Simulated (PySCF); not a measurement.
# How long does B3LYP take for C4H4N2Si?

C4H4N2Si (SMILES C#C[SiH](C#N)N=C) has 11 atoms, and is taken here as neutral and with spin multiplicity 1. An NMR calculation at the B3LYP/pcSseg-1 level (146 basis functions) took 13 s in PySCF, on 1 thread of an Arm Neoverse V1. Every run below took under a minute.

Neighbour distances include: Si–N 1.74 Å, Si–C 1.83 to 1.86 Å, C–N 1.16 to 1.26 Å, C–C 1.22 Å. NMR calculations, run with PySCF 2.14.0 (with in-house routines). Settings: pcSseg-1 (146 functions); density fitting. Hardware for each run: 1 thread of an Arm Neoverse V1.
- B97-D: 20 s; mean C shielding 64.0 ppm, mean H shielding 25.14 ppm, HOMO–LUMO gap 3.84 eV
- OPBE: 19 s; mean C shielding 68.9 ppm, mean H shielding 24.81 ppm, HOMO–LUMO gap 3.79 eV
- B3LYP: 13 s; mean C shielding 57.6 ppm, mean H shielding 25.17 ppm, HOMO–LUMO gap 5.77 eV
- PBE0: 13 s; mean C shielding 60.8 ppm, mean H shielding 24.95 ppm, HOMO–LUMO gap 6.23 eV
- ωB97X-D: 16 s; mean C shielding 60.3 ppm, mean H shielding 25.14 ppm, HOMO–LUMO gap 10.00 eV

On like hardware and at like settings, PBE0 took about 0.63 times as long as B97-D. A ratio under one can come from fewer iterations or a quieter host.

Each time is the wall time of a single run on a host shared with other jobs, which makes it rough. The results hold for the settings shown, and need not be converged.
